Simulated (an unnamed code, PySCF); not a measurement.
# What CCSD(T) cost for C5H8N2

C5H8N2 (SMILES CCc1ncc[nH]1) has 15 atoms, and is taken here as neutral and with spin multiplicity 1. A run at the CCSD(T)/def2-TZVPP level (329 basis functions) finished in 15 s in the unnamed code, on one NVIDIA H100 GPU and 2 threads of an AMD EPYC 7R13 (Zen 3).

Neighbour distances: C–N 1.31 to 1.37 Å, C–C 1.36 to 1.53 Å, N–H 1.00 Å, C–H 1.08 to 1.10 Å. Single points, run with the unnamed code. Each run used one NVIDIA H100 GPU and 2 threads of an AMD EPYC 7R13 (Zen 3).

| Method | Basis | Energy (hartree) | Correlation energy (hartree) | HOMO–LUMO gap (eV) | Dipole (D) | Wall time | Notes |
| --- | --- | --- | --- | --- | --- | --- | --- |
| LDA | def2-TZVPP (329 functions) | −302.28095 | – | 5.10 | – | 8.5 s |  |
| revPBE-D4 | def2-TZVPP (329 functions) | −304.92495 | – | 5.10 | – | 10 s |  |
| B97M-V | def2-TZVPP (329 functions) | −304.95968 | – | 5.45 | – | 10 s |  |
| r²SCAN-D4 | def2-TZVPP (329 functions) | −304.79611 | – | 5.52 | 3.51 | 11 s | also forces |
| CAM-B3LYP-D4 | def2-TZVPP (329 functions) | −304.82152 | – | 9.10 | – | 12 s |  |
| HSE06-D4 | def2-TZVPP (329 functions) | −304.60341 | – | 6.25 | – | 11 s |  |
| PBE0-D4 | def2-TZVPP (329 functions) | −304.62111 | – | 7.02 | – | 13 s |  |
| B2PLYP | def2-TZVPP (329 functions) | −304.70727 | – | – | – | 12 s | 7 frozen orbitals |
| MP2 | def2-QZVPP (639 functions) | −304.32817 | −1.30586 | – | – | 13 s | 7 frozen orbitals |
| RPA@PBE | def2-TZVPP (329 functions) | −304.88798 | −1.94332 | – | – | 20 s | 7 frozen orbitals |
| CCSD(T) | def2-TZVPP (329 functions) | −304.32547 | −1.31672 | – | – | 15 s | 7 frozen orbitals |

No ratio to LDA/def2-TZVPP is drawn for the higher levels, because of different settings or a GPU on a shared host. A busy host probably lengthened these runs.

Another geometry was used too. Neighbour distances: C–N 1.31 to 1.37 Å, C–C 1.36 to 1.53 Å, N–H 1.01 Å, C–H 1.07 to 1.09 Å. Single points, computed with PySCF 2.14.0. Settings: 6-31G* (114 functions).

| Method | Energy (hartree) | Correlation energy (hartree) | HOMO–LUMO gap (eV) | Dipole (D) | Notes |
| --- | --- | --- | --- | --- | --- |
| PBE | −304.45435 | – | 5.25 | 3.41 |  |
| r²SCAN | −304.66177 | – | 5.62 | 3.49 |  |
| PBE0 | −304.48925 | – | 7.33 | 3.51 |  |
| B2PLYP | −304.49886 | – | – | – | 7 frozen orbitals |
| CCSD(T) | −303.92842 | −1.03867 | – | – | 7 frozen orbitals |

The CCSD(T)/def2-TZVPP run was launched with `dft run in.yaml --threads 2 --pin off --events-out ev --progress --plain --max-ram 32768MiB --backend cuda --devices 0, --max-vram 18GiB`.

Times are wall-clock times, each measured once on a shared host, where other jobs can slow it. Other jobs may have used the GPU too. The unnamed code was a development build of December 2026, and later builds may differ in speed. Unless noted, its times include a search for a lower state from other starts. The results hold for the settings shown, and need not be converged.
